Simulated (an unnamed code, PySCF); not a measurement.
# The cost of calculations on C4H5Br

C4H5Br (SMILES BrC1=CCC1) has 10 atoms, and is taken here as neutral and with spin multiplicity 1. A run at the CCSD(T)/def2-SVP level (113 basis functions) needed 19 s in the unnamed code, on 2 threads of an Intel Xeon at 2.7 GHz.

Neighbour distances: C–Br 1.88 Å, C–C 1.34 to 1.57 Å, C–H 1.09 to 1.10 Å. Single points, computed with the unnamed code. Each run used 2 threads of an Intel Xeon at 2.7 GHz.

| Method | Basis | Energy (hartree) | Correlation energy (hartree) | Wall time | Notes |
| --- | --- | --- | --- | --- | --- |
| MP2 | def2-TZVPP (242 functions) | −2727.72317 | −0.93050 | 9.9 s | 13 frozen orbitals |
| CCSD(T) | def2-SVP (113 functions) | −2727.14150 | −0.83462 | 19 s | 13 frozen orbitals |

No ratio is drawn from the two times, since the runs differ in settings.

Another geometry was used too. Neighbour distances: C–Br 1.88 Å, C–C 1.33 to 1.55 Å, C–H 1.07 to 1.09 Å. TDDFT calculation with polarisability, computed with PySCF 2.14.0 (with in-house routines). Settings: def2-SVPD (161 functions); density fitting; PBE0 (8 singlets and 3 triplets). Result: lowest singlet excitation 5.86 eV, HOMO–LUMO gap 7.08 eV.

Neighbour distances: C–Br 1.88 Å, C–C 1.33 to 1.55 Å, C–H 1.07 to 1.09 Å. Single point, run with the unnamed code. Settings: def2-SVP (113 functions); no search from other starts. r²SCAN-D4 took 2.2 s on 2 threads of an Intel Xeon at 2.7 GHz. Result: energy −2729.00373 hartree.

The CCSD(T)/def2-SVP run was launched with `dft run input.yaml --threads 2 --pin off --max-ram 4350MiB --events-out events.jsonl --progress --plain --runs-dir runs`.

Each time is the wall time of a single run on a host shared with other jobs, which makes it rough. The unnamed code was a development build of December 2026, and later builds may differ in speed. Unless noted, its times include a search for a lower state from other starts. Results belong to these settings; their convergence is not shown here.
